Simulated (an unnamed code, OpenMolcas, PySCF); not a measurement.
# How long does CCSD(T) take for CH6FNSi?

CH6FNSi (SMILES NC(F)[SiH3]) has 10 atoms, and is taken here as neutral and with spin multiplicity 1. A run at the CCSD(T)/def2-TZVPP level (219 basis functions) took 2.1 min in the unnamed code, on 2 threads of an Arm Neoverse V1.

Neighbour distances include: Si–C 1.91 Å, C–F 1.42 Å, C–N 1.40 Å, Si–H 1.48 to 1.49 Å. Single points, computed with the unnamed code. Each run used 2 threads of an Arm Neoverse V1.

| Method | Basis | Energy (hartree) | Correlation energy (hartree) | HOMO–LUMO gap (eV) | Dipole (D) | Wall time | Notes |
| --- | --- | --- | --- | --- | --- | --- | --- |
| LDA | def2-TZVPP (219 functions) | −483.24326 | – | 6.17 | – | 1.6 s |  |
| revPBE-D4 | def2-TZVPP (219 functions) | −485.77903 | – | 6.25 | – | 2.6 s |  |
| B97M-V | def2-TZVPP (219 functions) | −485.76097 | – | 6.84 | – | 12 s |  |
| r²SCAN-D4 | def2-TZVPP (219 functions) | −485.76012 | – | 7.03 | 1.28 | 6.5 s | also forces |
| HSE06-D4 | def2-TZVPP (219 functions) | −485.54034 | – | 7.76 | – | 4.6 s |  |
| PBE0-D4 | def2-TZVPP (219 functions) | −485.55689 | – | 8.54 | – | 4.2 s |  |
| r²SCANh-D4 | def2-TZVPP (219 functions) | −485.74834 | – | 7.86 | – | 6.5 s |  |
| B2PLYP | def2-TZVPP (219 functions) | −485.62659 | – | – | – | 7.5 s | 8 frozen orbitals |
| MP2 | def2-QZVPP (421 functions) | −485.10509 | −0.82443 | – | – | 29 s | 8 frozen orbitals |
| RPA@PBE | def2-TZVPP (219 functions) | −485.46968 | −1.26076 | – | – | 6.5 s | 8 frozen orbitals |
| CCSD(T) | def2-TZVPP (219 functions) | −485.09235 | −0.82970 | – | – | 2.1 min | 8 frozen orbitals |

On like hardware and at like settings, B2PLYP/def2-TZVPP took about 4.7 times as long as LDA/def2-TZVPP, RPA@PBE/def2-TZVPP about 4.1 times and CCSD(T)/def2-TZVPP about 77 times. No ratio to LDA/def2-TZVPP is drawn for r²SCAN-D4/def2-TZVPP or MP2/def2-QZVPP, since the runs differ in settings.

Neighbour distances include: Si–C 1.91 Å, C–F 1.42 Å, C–N 1.40 Å, Si–H 1.48 to 1.49 Å. Single points, computed with PySCF 2.14.0.

| Method | Basis | Energy (hartree) | Correlation energy (hartree) | HOMO–LUMO gap (eV) | Dipole (D) | Hardware | Notes |
| --- | --- | --- | --- | --- | --- | --- | --- |
| PBE | cc-pVDZ (90 functions) | −485.41454 | – | 6.35 | 1.34 | 1 thread, Intel Xeon at 2.7 GHz |  |
| r²SCAN | cc-pVDZ (90 functions) | −485.66418 | – | 7.12 | 1.33 | 1 thread, Intel Xeon at 2.7 GHz |  |
| PBE0 | cc-pVDZ (90 functions) | −485.45999 | – | 8.78 | 1.31 | 1 thread, Intel Xeon at 2.7 GHz |  |
| B2PLYP | cc-pVDZ (90 functions) | −485.48093 | – | – | – | 1 thread, Intel Xeon at 2.7 GHz | 8 frozen orbitals |
| MP2 | def2-SVPD (135 functions) | −484.57151 | −0.63078 | – | – | 1 thread, Intel Xeon at 2.5 GHz (Skylake/Cascade Lake) | 8 frozen orbitals; also forces |
| CCSD(T) | cc-pVDZ (90 functions) | −484.83626 | −0.66270 | – | – | 1 thread, Intel Xeon at 2.7 GHz | 8 frozen orbitals |

The geometry is the same as just above. Single points, computed with OpenMolcas 26.06. Settings: cc-pVDZ (90 functions). Each run used 1 thread of an AMD EPYC 7R43 (Zen 3).

| Method | Energy (hartree) | Correlation energy (hartree) | HOMO–LUMO gap (eV) | Dipole (D) | Notes |
| --- | --- | --- | --- | --- | --- |
| PBE | −485.41454 | – | 6.35 | 1.34 | also forces |
| r²SCAN | −485.66420 | – | 7.12 | 1.33 | also forces |
| HF | −484.17356 | – | 15.79 | 1.36 | also forces |
| B3LYP | −485.81049 | – | 8.24 | 1.31 | also forces |
| B2PLYP | −485.48093 | – | – | – | 8 frozen orbitals |
| MP2 | −484.77413 | −0.60057 | – | – | 8 frozen orbitals |
| CCSD(T) | −484.83626 | −0.66270 | – | – | 8 frozen orbitals |

MP2 gives 91 % of the correlation energy of CCSD(T).

The CCSD(T)/def2-TZVPP run was launched with `dft run in.yaml --threads 2 --pin off --events-out ev --progress --plain --max-ram 4352MiB`.

Each time is the wall time of a single run on a shared host, where other jobs can slow it. The unnamed code was a development build of December 2026, and later builds may differ in speed. Unless noted, its times include a search for a lower state from other starts. Results belong to these settings; their convergence is not shown here.
